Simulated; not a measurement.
# The cost of calculations on C5H5N3

C5H5N3 (SMILES Cn1cncc1C#N) has 13 atoms, and is taken here as neutral and with spin multiplicity 1. A run at the r²SCAN-D4/def2-SVP level (137 basis functions) took 3.0 s, on 2 threads of an Arm Neoverse V2. Every run below took under ten seconds.

Neighbour distances: C–N 1.15 to 1.44 Å, C–C 1.38 to 1.40 Å, C–H 1.07 to 1.09 Å. Single points, run with an electronic-structure code. Hardware for each run: 2 threads of an Arm Neoverse V2.

| Method | Basis | Energy (hartree) | HOMO–LUMO gap (eV) | Wall time | Notes |
| --- | --- | --- | --- | --- | --- |
| r²SCAN-D4 | def2-SVP (137 functions) | −357.30737 | 4.69 | 3.0 s | no search from other starts |
| HF | STO-3G (45 functions) | −351.11477 | – | 0.24 s |  |

No cost ratio is given, since the runs differ in settings.

The r²SCAN-D4/def2-SVP run was launched with `dft run input.yaml --threads 2 --pin off --max-ram 5220MiB --events-out events.jsonl --progress --plain --runs-dir runs`.

Each time is the wall time of a single run on a host shared with other jobs, which makes it rough. The program was a development build of December 2026, and later builds may differ in speed. Unless noted, its times include a search for a lower state from other starts. The results hold for the settings shown, and need not be converged.
